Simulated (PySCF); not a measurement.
C8H16FP: results and run times by method

C8H16FP (SMILES CC(C)C1CC(F)C(C)P1) has 26 atoms, and is taken here as neutral and with spin multiplicity 1. An NMR calculation at the PBE0/pcSseg-1 level (257 basis functions) needed 2.1 min in PySCF, on 1 thread of an Arm Neoverse N1. Every run below took under five minutes.

Neighbour distances include: C–P 1.89 Å, C–F 1.38 Å, C–C 1.52 to 1.54 Å, P–H 1.43 Å. NMR calculations, computed with PySCF 2.14.0 (with in-house routines). Settings: pcSseg-1 (257 functions); density fitting. Hardware for each run: 1 thread of an Arm Neoverse N1.

Method  Mean C shielding (ppm)  Mean H shielding (ppm)  HOMO–LUMO gap (eV)  Wall time  Notes
B97-2   144.5                   29.82                   7.27                1.9 min
PBE0    145.3                   29.69                   7.57                2.1 min    continuum solvent, cyclohexane

No ratio is drawn from the two times, since the runs differ in settings.

Each time is the wall time of a single run on a host shared with other jobs, which makes it rough. Results belong to these settings; their convergence is not shown here.
